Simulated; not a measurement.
# The cost of calculations on C4H2Te

C4H2Te (SMILES [CH]C#CC=[Te]) has 7 atoms, and is taken here as neutral and with spin multiplicity 3, which need not be its ground state. A run at the r²SCAN-D4/def2-SVP level (92 basis functions) needed 6.6 s, on 1 thread of an Arm Neoverse V2. Every run below took under ten seconds.

Neighbour distances: C–Te 2.15 Å, C–C 1.23 to 1.32 Å, C–H 1.05 to 1.07 Å. Single points, run with an electronic-structure code. Settings: unrestricted. Each run used 1 thread of an Arm Neoverse V2.
- r²SCAN-D4 (def2-SVP, 92 functions; no search from other starts; core potential): 6.6 s; energy −421.37259 hartree
- HF (STO-3G, 49 functions): 4.2 s; energy −6697.75577 hartree

No ratio is drawn from the two times, since the runs differ in settings. ⟨S²⟩ of the unrestricted determinant reaches 2.91, against 2.00 for a pure spin state.

The r²SCAN-D4/def2-SVP run was launched with `dft run input.yaml --threads 1 --pin off --max-ram 2610MiB --events-out events.jsonl --progress --plain --runs-dir runs`.

Each time is the wall time of a single run on a shared host, where other jobs can slow it. The program was a development build of December 2026, and later builds may differ in speed. Unless noted, its times include a search for a lower state from other starts. The results hold for the settings shown, and need not be converged.
